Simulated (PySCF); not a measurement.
ThH10O7 at 4 levels of theory: results, times and hardware

ThH10O7 has 18 atoms, and is taken here as neutral and with spin multiplicity 1. A run at the CAM-B3LYP level (235 basis functions) took 35 s in PySCF, on 4 threads of an Arm Neoverse V1, building on an earlier run. Every run below took under a minute.

Neighbour distances: Th–O 1.99 to 2.72 Å, O–H 0.98 Å. Single points with forces, run with PySCF 2.14.0. Settings: Th Stuttgart RSC 1997 with ECP60, O def2-SVP, H def2-SVP (235 functions); density fitting; started from an earlier run. Each one ran with 4 threads of an Arm Neoverse V1.

Method     Energy (hartree)  HOMO–LUMO gap (eV)  Dipole (D)  Wall time
PBE        −939.51180        1.23                0.00        24 s
M06-L      −940.04974        1.64                0.01        41 s
CAM-B3LYP  −939.84588        5.15                0.00        35 s
ωB97X      −939.90512        7.08                0.00        36 s

No ratio to PBE is drawn for M06-L, CAM-B3LYP or ωB97X, because of a start from an earlier run.

The CAM-B3LYP run was launched with:
    OMP_NUM_THREADS=4 python run.py

Each time is the wall time of a single run on a shared host, where other jobs can slow it. The results hold for the settings shown, and need not be converged.
